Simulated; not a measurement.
The cost of calculations on BSiNH5OF

BSiNH5OF (SMILES NBO[SiH2]F) has 10 atoms, and is taken here as neutral and with spin multiplicity 1. A run at the CCSD(T)/def2-TZVPP level (236 basis functions) took 2.0 min, on 4 threads of an Arm Neoverse V1.

Neighbour distances include: Si–F 1.59 Å, Si–O 1.62 Å, B–O 1.38 Å, B–N 1.39 Å. Single points, computed with an electronic-structure code. Each one ran with 4 threads of an Arm Neoverse V1.

Method     Basis                       Energy (hartree)  Correlation energy (hartree)  HOMO–LUMO gap (eV)  Dipole (D)  Wall time  Notes
PBE-D4     def2-TZVPP (236 functions)  −547.05865        –                             6.70                2.27        2.0 s      also forces
r²SCAN-D4  def2-TZVPP (236 functions)  −547.34693        –                             7.43                2.27        4.1 s      also forces
PBE0-D4    def2-TZVPP (236 functions)  −547.10027        –                             9.05                –           2.4 s
ωB97M-V    def2-TZVPP (236 functions)  −547.39617        –                             12.94               2.24        9.0 s      also forces
ωB97X-V    def2-TZVPP (236 functions)  −547.36879        –                             13.47               –           6.5 s
B2PLYP     def2-TZVPP (236 functions)  −547.21300        –                             –                   –           4.2 s      9 frozen orbitals
MP2        def2-QZVPP (448 functions)  −546.63875        −0.98941                      –                   –           18 s       9 frozen orbitals
CCSD(T)    def2-TZVPP (236 functions)  −546.60286        −0.97604                      –                   –           2.0 min    9 frozen orbitals

With matching settings and hardware, r²SCAN-D4/def2-TZVPP took about 2.0 times as long as PBE-D4/def2-TZVPP, and ωB97M-V/def2-TZVPP about 4.4 times. No ratio to PBE-D4/def2-TZVPP is drawn for the other higher levels, since the runs differ in settings.

The CCSD(T)/def2-TZVPP run was launched with:
    dft run in.yaml --threads 4 --pin off --events-out ev --progress --plain --max-ram 10444MiB

Each time is the wall time of a single run on a shared host, where other jobs can slow it. The times of the program are those of a development build of December 2026. Unless noted, its times include a search for a lower state from other starts. Results belong to these settings; their convergence is not shown here.
